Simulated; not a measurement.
# CH4AlFGe: results and run times by method

CH4AlFGe (SMILES [F][Al]1[CH2][GeH2]1) has 8 atoms, and is taken here as neutral and with spin multiplicity 1. A run at the CCSD(T)/def2-TZVPP level (208 basis functions) finished in 58 s, on 2 threads of an Intel Xeon Platinum 8581C (Emerald Rapids). Every run below took under a minute.

Neighbour distances include: Al–Ge 2.35 Å, Ge–C 2.08 Å, Al–F 1.64 Å, Al–C 1.92 Å. Single points, computed with an electronic-structure code. Each run used 2 threads of an Intel Xeon Platinum 8581C (Emerald Rapids).

| Method | Basis | Energy (hartree) | Correlation energy (hartree) | HOMO–LUMO gap (eV) | Dipole (D) | Wall time | Notes |
| --- | --- | --- | --- | --- | --- | --- | --- |
| BLYP-D4 | def2-TZVPP (208 functions) | −2459.92666 | – | 3.23 | – | 1.5 s |  |
| revPBE-D4 | def2-TZVPP (208 functions) | −2459.64058 | – | 3.26 | – | 1.4 s |  |
| B97M-V | def2-TZVPP (208 functions) | −2459.40618 | – | 3.55 | – | 6.0 s |  |
| r²SCAN-D4 | def2-TZVPP (208 functions) | −2459.78664 | – | 3.64 | 0.80 | 3.3 s | also forces |
| HSE06-D4 | def2-TZVPP (208 functions) | −2459.35608 | – | 4.21 | – | 2.7 s |  |
| PBE0-D4 | def2-TZVPP (208 functions) | −2459.36841 | – | 4.97 | – | 2.4 s |  |
| ωB97X-V | def2-TZVPP (208 functions) | −2459.60621 | – | 9.07 | – | 6.0 s |  |
| B2PLYP | def2-TZVPP (208 functions) | −2459.30990 | – | – | – | 4.2 s | 16 frozen orbitals |
| MP2 | def2-QZVPP (393 functions) | −2458.12303 | −1.05783 | – | – | 20 s | 16 frozen orbitals |
| RPA@PBE | def2-TZVPP (208 functions) | −2458.14549 | −1.19988 | – | – | 3.7 s | 16 frozen orbitals |
| CCSD(T) | def2-TZVPP (208 functions) | −2457.81375 | −0.80383 | – | – | 58 s | 16 frozen orbitals |

At the same numerical settings on the same kind of machine, B2PLYP/def2-TZVPP took about 2.8 times as long as BLYP-D4/def2-TZVPP, RPA@PBE/def2-TZVPP about 2.4 times and CCSD(T)/def2-TZVPP about 39 times. No ratio to BLYP-D4/def2-TZVPP is drawn for r²SCAN-D4/def2-TZVPP or MP2/def2-QZVPP, since the runs differ in settings.

The CCSD(T)/def2-TZVPP run was launched with `dft run in.yaml --threads 2 --pin off --events-out ev --progress --plain --max-ram 4352MiB`.

Each time is the wall time of a single run on a shared host, where other jobs can slow it. The program was a development build of December 2026, and later builds may differ in speed. Unless noted, its times include a search for a lower state from other starts. The results hold for the settings shown, and need not be converged.
